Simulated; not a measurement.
# SiN2H7Cl: results and run times by method

SiN2H7Cl has 11 atoms, and is taken here as neutral and with spin multiplicity 1. A geometry optimisation at the B3LYP/def2-SVP level (99 basis functions) finished in 1.9 min, on 2 threads of an Intel Xeon at 2.5 GHz (Skylake/Cascade Lake). Every run below took under five minutes.

Neighbour distances at the start: Si–Cl 2.12 Å, Si–N 1.73 Å, Si–H 1.48 to 1.49 Å, N–H 1.02 Å. No bond of normal length joins SiNH4Cl and NH3, which come within 2.28 Å. Geometry optimisation, computed with an electronic-structure code. Settings: def2-SVP (99 functions). B3LYP took 1.9 min on 2 threads of an Intel Xeon at 2.5 GHz (Skylake/Cascade Lake). Result: energy −863.19336 hartree, dipole 2.48 D.

Neighbour distances at the start: Si–Cl 2.12 Å, Si–N 1.72 Å, Si–H 1.50 Å, N–H 1.02 to 1.04 Å. No bond of normal length joins SiNH4Cl and NH3, which come within 2.57 Å. Geometry optimisation, computed with an electronic-structure code. Settings: def2-SVP (99 functions). LDA took 21 s on 2 threads of an Arm Neoverse V1. Result: energy −859.54950 hartree, dipole 2.70 D.

The B3LYP run was launched with `dft run input.yaml --threads 2 --pin off --max-ram 3072MiB --backend cpu --events-out ev --progress --plain --runs-dir out`.

Each time is the wall time of a single run on a shared host, where other jobs can slow it. The program was a development build of December 2026, and later builds may differ in speed. Unless noted, its times include a search for a lower state from other starts. The results hold for the settings shown, and need not be converged.
